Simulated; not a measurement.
How long does PBE0 take for C24H14?

C24H14 has 38 atoms, and is taken here with a charge of −1 and with spin multiplicity 2. A run at the PBE0-D4/def2-TZVP level (828 basis functions) needed 17 s, on one NVIDIA H100 GPU and 2 threads of an AMD EPYC 7R13 (Zen 3). Every run below took under a minute.

Neighbour distances: C–C 1.22 to 1.43 Å, C–H 1.07 to 1.09 Å. Single points, computed with an electronic-structure code. Settings: def2-TZVP (828 functions); unrestricted; no search from other starts; density fitting. Hardware for each run: one NVIDIA H100 GPU and 2 threads of an AMD EPYC 7R13 (Zen 3).

Method   Energy (hartree)  Wall time  Notes
PBE-D4   −922.03550        9.0 s      started from an earlier run
PBE0-D4  −922.08108        17 s

No ratio is drawn from the two times, since the runs differ in settings. The highest filled level lies above zero in at least one run, where the extra charge is then held only by the finite basis.

The PBE0-D4 run was launched with:
    dft run in.yaml --threads 2 --pin off --events-out ev --progress --plain --max-ram 32768MiB --backend cuda --devices 0, --max-vram 18GiB

Times are wall-clock times, each measured once on a host shared with other jobs, which makes it rough. Other jobs may have used the GPU too. The program was a development build of December 2026, and later builds may differ in speed. Results belong to these settings; their convergence is not shown here.
